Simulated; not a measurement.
# Cd15ZnSe16 at 2 levels of theory: results, times and hardware

The system is a periodic cell of composition Cd15ZnSe16. A run at the HSE06 level (64 atoms, 1×1×1 k mesh) needed 49 s, on one NVIDIA GB200 GPU and 8 threads of an Arm Neoverse V2.

Cell: 64 atoms, edges of 12.106 Å, angles of 90°, 27.72 Å³ per atom. Single point with forces, populations and analysis of states, run with an electronic-structure code. Settings: plane waves to 420 eV with PAW; a 1×1×1 k mesh; no spin polarisation. HSE06 took 49 s on one NVIDIA GB200 GPU and 8 threads of an Arm Neoverse V2. Result: gap 1.60 eV, largest force 0.094 eV/Å.

Starting cell: 64 atoms, edges of 12.106 Å, angles of 90°, 27.72 Å³ per atom. Its atoms' positions may differ from those above. Relaxation of the atoms and part of the cell, computed with an electronic-structure code. Further output: populations. Settings: plane waves to 420 eV with PAW; a 1×1×1 shifted k mesh; no spin polarisation; symmetry off. PBEsol took 6.4 s on one NVIDIA GB200 GPU and 8 threads of an Arm Neoverse V2. Result: relaxed volume 27.72 Å³/atom, gap 1.66 eV.

The HSE06 run was launched with `dft run in.yaml --threads 8 --pin off --max-ram 118750MiB --runs-dir r --events-out ev --progress --plain --backend cuda --devices 0, --max-vram 170GiB`.

Times are wall-clock times, each measured once on a shared host, where other jobs can slow it. Other jobs may have used the GPU too. The program was a development build of December 2026, and later builds may differ in speed. Gaps are read on the k mesh, which can miss the band edges. Results belong to these settings; their convergence is not shown here.
